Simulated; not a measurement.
# Timings for C11H6MoO3: PBE, RPA@PBE and more

C11H6MoO3 has 21 atoms, and is taken here as neutral and with spin multiplicity 3, which need not be its ground state. A run at the RPA@PBE/def2-TZVP level (510 basis functions) took 7.0 s, on one NVIDIA H100 GPU and 2 threads of an AMD EPYC 7R13 (Zen 3), building on an earlier run. Every run below took under a minute.

Neighbour distances: Mo–C 1.96 to 2.78 Å, C–O 1.16 to 1.17 Å, C–C 1.24 to 1.47 Å, C–H 1.08 to 1.10 Å. Single points, run with an electronic-structure code. Settings: def2-TZVP (510 functions); unrestricted; no search from other starts; core potential; started from an earlier run. Hardware for each run: one NVIDIA H100 GPU and 2 threads of an AMD EPYC 7R13 (Zen 3).

| Method | Energy (hartree) | Correlation energy (hartree) | Wall time | Notes |
| --- | --- | --- | --- | --- |
| PBE-D4 | −716.20500 | – | 6.5 s | density fitting |
| B97M-V | −716.84928 | – | 11 s | density fitting |
| r²SCAN-D4 | −716.59758 | – | 7.0 s | density fitting |
| BHLYP-D4 | −716.39107 | – | 7.5 s | density fitting |
| PBE0-D4 | −716.14801 | – | 7.5 s | density fitting |
| ωB97M-V | −716.58584 | – | 9.0 s | density fitting |
| MP2 | −715.18623 | −2.85156 | 5.5 s | 14 frozen orbitals |
| RPA@PBE | −716.41777 | −4.28122 | 7.0 s | 14 frozen orbitals |

No ratio to PBE-D4 is drawn for the higher levels, because of different settings or a start from an earlier run. ⟨S²⟩ of the unrestricted determinant reaches 2.28, against 2.00 for a pure spin state.

The RPA@PBE run was launched with `dft run in.yaml --threads 2 --pin off --events-out ev --progress --plain --max-ram 20480MiB --backend cuda --devices 0, --max-vram 18GiB`.

Times are wall-clock times, each measured once on a shared host, where other jobs can slow it. Other jobs may have used the GPU too. The times of the program are those of a development build of December 2026. Results belong to these settings; their convergence is not shown here.
